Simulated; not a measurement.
Timings for BiAs3Te: PBE and r²SCAN

The system is a crystal of composition BiAs3Te. A run at the r²SCAN level (10 atoms, 8×6×4 k mesh) finished in 2.4 min, on 1 thread of an Intel Xeon Platinum 8488C (Sapphire Rapids). Every run below took under five minutes.

Cell: 10 atoms, space group Pmmn, edges of 4.608, 6.358 and 10.361 Å, angles of 90°, 30.36 Å³ per atom. Single points with forces and stress, computed with an electronic-structure code. Settings: no spin polarisation. Each one ran with 1 thread of an Intel Xeon Platinum 8488C (Sapphire Rapids).

Method  Basis        k mesh  Gap (eV)  Pressure (GPa)  Largest force (eV/Å)  Wall time
PBE     PAW, 420 eV  6×4×2   none      0.0             0.075                 32 s
r²SCAN  PAW, 500 eV  8×6×4   none      −1.3            0.273                 2.4 min

No cost ratio is given, since the runs differ in settings.

The r²SCAN run was launched with:
    dft run input.yaml --threads 1 --pin off --max-ram 2560MiB --backend cpu --events-out ev --progress --plain --runs-dir out

Each time is the wall time of a single run on a shared host, where other jobs can slow it. The program was a development build of December 2026, and later builds may differ in speed. The results hold for the settings shown, and need not be converged.
